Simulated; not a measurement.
Timings for TiTa: PBE and r²SCAN

The system is a crystal of composition TiTa. A run at the r²SCAN level (4 atoms, 14×14×4 k mesh) needed 22 s, on 1 thread of an Intel Xeon 6975P-C (Granite Rapids). Every run below took under a minute.

Cell: 4 atoms, space group Cmme, edges of 2.843, 2.843 and 9.317 Å, angles of 90°, 90° and 108.9°, 17.81 Å³ per atom. Single points with forces and stress, computed with an electronic-structure code. Settings: a 14×14×4 k mesh; no spin polarisation. Hardware for each run: 1 thread of an Intel Xeon 6975P-C (Granite Rapids).

Method  Basis        Gap (eV)  Pressure (GPa)  Largest force (eV/Å)  Wall time  Notes
PBE     PAW, 420 eV  none      0.0             0.001                 59 s       also bands on a path, DOS, Bader charges and populations
r²SCAN  PAW, 500 eV  none      −1.6            0.051                 22 s

No ratio is drawn from the two times, since the runs differ in settings.

The r²SCAN run was launched with:
    dft run input.yaml --threads 1 --pin off --max-ram 2560MiB --backend cpu --events-out ev --progress --plain --runs-dir out

Times are wall-clock times, each measured once on a shared host, where other jobs can slow it. The times of the program are those of a development build of December 2026. The results hold for the settings shown, and need not be converged.
